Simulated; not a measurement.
# How long does CCSD(T) take for C3H4FN?

C3H4FN (SMILES NC1(F)C=C1) has 9 atoms, and is taken here as neutral and with spin multiplicity 3, which need not be its ground state. A run at the CCSD(T)/def2-SVP level (90 basis functions) needed 2.3 min, on 1 thread of an Arm Neoverse V2. Every run below took under five minutes.

Neighbour distances include: C–F 1.41 Å, C–N 1.41 Å, C–C 1.30 to 1.46 Å, N–H 1.01 Å. Single points, run with an electronic-structure code. Settings: def2-SVP (90 functions); unrestricted. Each one ran with 1 thread of an Arm Neoverse V2.

| Method | Energy (hartree) | Correlation energy (hartree) | Wall time | Notes |
| --- | --- | --- | --- | --- |
| BLYP | −270.76573 | – | 11 s |  |
| PBE | −270.54354 | – | 11 s |  |
| r²SCAN | −270.71297 | – | 26 s |  |
| HF | −269.37224 | – | 7.8 s |  |
| B3LYP | −270.84589 | – | 15 s |  |
| PBE0 | −270.55807 | – | 15 s |  |
| ωB97M-V | −270.74280 | – | 1.8 min |  |
| B2PLYP | −270.57917 | – | 16 s | 5 frozen orbitals |
| MP2 | −270.06337 | −0.69113 | 5.7 s | 5 frozen orbitals |
| RPA@PBE | −270.43078 | −1.12176 | 23 s | 5 frozen orbitals |
| CCSD(T) | −270.12711 | −0.75487 | 2.3 min | 5 frozen orbitals |

No ratio to PBE is drawn for the higher levels, because of different settings or searches for a lower state. MP2 gives 92 % of the correlation energy of CCSD(T).

The CCSD(T) run was launched with `dft run in.yaml --threads 1 --pin off --max-ram 2610MiB --events-out events.jsonl --progress --plain --runs-dir runs`.

Times are wall-clock times, each measured once on a host shared with other jobs, which makes it rough. The times of the program are those of a development build of December 2026. Unless noted, its times include a search for a lower state from other starts. The results hold for the settings shown, and need not be converged.
